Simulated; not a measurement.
# How long does RPA@PBE take for CoH8O4F2?

CoH8O4F2 has 15 atoms, and is taken here with a charge of +1 and with spin multiplicity 1. A run at the RPA@PBE/def2-TZVP level (279 basis functions) took 47 s, on 4 threads of an Arm Neoverse V2, building on an earlier run.

Neighbour distances: Co–F 1.78 Å, Co–O 1.91 Å, O–H 0.97 Å. Single points, run with an electronic-structure code. Settings: no search from other starts. Each one ran with 4 threads of an Arm Neoverse V2.

| Method | Basis | Energy (hartree) | Correlation energy (hartree) | HOMO–LUMO gap (eV) | Wall time | Notes |
| --- | --- | --- | --- | --- | --- | --- |
| PBE-D4 | def2-TZVP (279 functions) | −1887.54656 | – | 1.18 | 4.6 s | started from an earlier run; also forces |
| r²SCAN-D4 | def2-TZVP (279 functions) | −1888.05593 | – | 2.07 | 7.0 s | started from an earlier run |
| HF | STO-3G (56 functions) | −1862.32058 | – | 18.20 | 0.40 s |  |
| PBE0-D4 | def2-TZVP (279 functions) | −1887.52444 | – | 5.47 | 7.0 s | started from an earlier run |
| r²SCAN0-D4 | def2-TZVP (279 functions) | −1887.91127 | – | 6.13 | 10 s | started from an earlier run |
| r²SCANh-D4 | def2-TZVP (279 functions) | −1887.99592 | – | 3.71 | 9.5 s | started from an earlier run |
| PBE-QIDH | def2-TZVP (279 functions) | −1887.26143 | – | – | 14 s | 11 frozen orbitals; started from an earlier run |
| MP2 | def2-TZVP (279 functions) | −1886.47112 | −2.04371 | – | 11 s | 11 frozen orbitals; started from an earlier run |
| RPA@PBE | def2-TZVP (279 functions) | −1887.37040 | −3.16239 | – | 47 s | 11 frozen orbitals; started from an earlier run |

No ratio to PBE-D4/def2-TZVP is drawn for the higher levels, since the runs differ in settings.

The RPA@PBE/def2-TZVP run was launched with `dft run in.yaml --threads 4 --pin off --events-out ev --progress --plain --max-ram 4787MiB`.

Each time is the wall time of a single run on a host shared with other jobs, which makes it rough. The times of the program are those of a development build of December 2026. Results belong to these settings; their convergence is not shown here.
